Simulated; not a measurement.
# What r²SCAN and CCSD(T) cost for GaNH6O3

GaNH6O3 (SMILES O[NH2+][GaH-]([OH])[OH]) has 11 atoms, and is taken here as neutral and with spin multiplicity 1. A run at the CCSD(T)/def2-SVP level (118 basis functions) needed 27 s, on 2 threads of an Arm Neoverse V2.

Neighbour distances include: Ga–O 1.81 to 1.85 Å, Ga–N 2.11 Å, N–O 1.39 Å, Ga–H 1.56 Å. Single points, run with an electronic-structure code. Hardware for each run: 2 threads of an Arm Neoverse V2.

| Method | Basis | Energy (hartree) | Correlation energy (hartree) | Wall time | Notes |
| --- | --- | --- | --- | --- | --- |
| MP2 | def2-TZVPP (256 functions) | −2207.12790 | −1.19693 | 9.3 s | 13 frozen orbitals |
| CCSD(T) | def2-SVP (118 functions) | −2206.34333 | −1.01693 | 27 s | 13 frozen orbitals |

No cost ratio is given, since the runs differ in settings.

Another geometry was used too. Neighbour distances include: Ga–O 1.74 to 1.75 Å, Ga–N 2.19 Å, N–O 1.41 Å, Ga–H 1.52 Å. Single point, run with an electronic-structure code. Settings: def2-SVP (118 functions); no search from other starts. r²SCAN-D4 took 2.8 s on 2 threads of an Arm Neoverse V2. Result: energy −2208.27470 hartree, HOMO–LUMO gap 6.78 eV.

The CCSD(T)/def2-SVP run was launched with `dft run input.yaml --threads 2 --pin off --max-ram 5220MiB --events-out events.jsonl --progress --plain --runs-dir runs`.

Times are wall-clock times, each measured once on a host shared with other jobs, which makes it rough. The program was a development build of December 2026, and later builds may differ in speed. Unless noted, its times include a search for a lower state from other starts. Results belong to these settings; their convergence is not shown here.
